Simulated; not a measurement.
Timings for Si2H5Cl2F: BHLYP and PBE0

Si2H5Cl2F has 10 atoms, and is taken here as neutral and with spin multiplicity 1. A geometry optimisation at the PBE0-D4/def2-SVP level (111 basis functions) finished in 56 s, on 2 threads of an Arm Neoverse V2. Every run below took under five minutes.

Neighbour distances at the start: Si–Cl 2.07 Å, Si–Si 2.26 Å, Si–H 1.47 to 1.48 Å, F–H 0.91 Å. No bond of normal length joins Si2H4Cl2 and HF, which come within 1.92 Å. Geometry optimisation, run with an electronic-structure code. Settings: def2-SVP (111 functions). BHLYP-D4 took 98 s on 2 threads of an Arm Neoverse V1. Result: energy −1601.74833 hartree, dipole 0.66 D.

Neighbour distances at the start: Si–Cl 2.06 Å, Si–Si 2.33 Å, Si–H 1.47 to 1.49 Å, F–H 0.92 Å. No bond of normal length joins Si2H4Cl2 and HF, which come within 1.86 Å. Geometry optimisation, computed with an electronic-structure code. Settings: def2-SVP (111 functions). PBE0-D4 took 56 s on 2 threads of an Arm Neoverse V2. Result: energy −1601.13567 hartree, dipole 2.46 D.

The PBE0-D4 run was launched with:
    dft run input.yaml --threads 2 --pin off --max-ram 3072MiB --backend cpu --events-out ev --progress --plain --runs-dir out

Times are wall-clock times, each measured once on a host shared with other jobs, which makes it rough. The program was a development build of December 2026, and later builds may differ in speed. Unless noted, its times include a search for a lower state from other starts. Results belong to these settings; their convergence is not shown here.
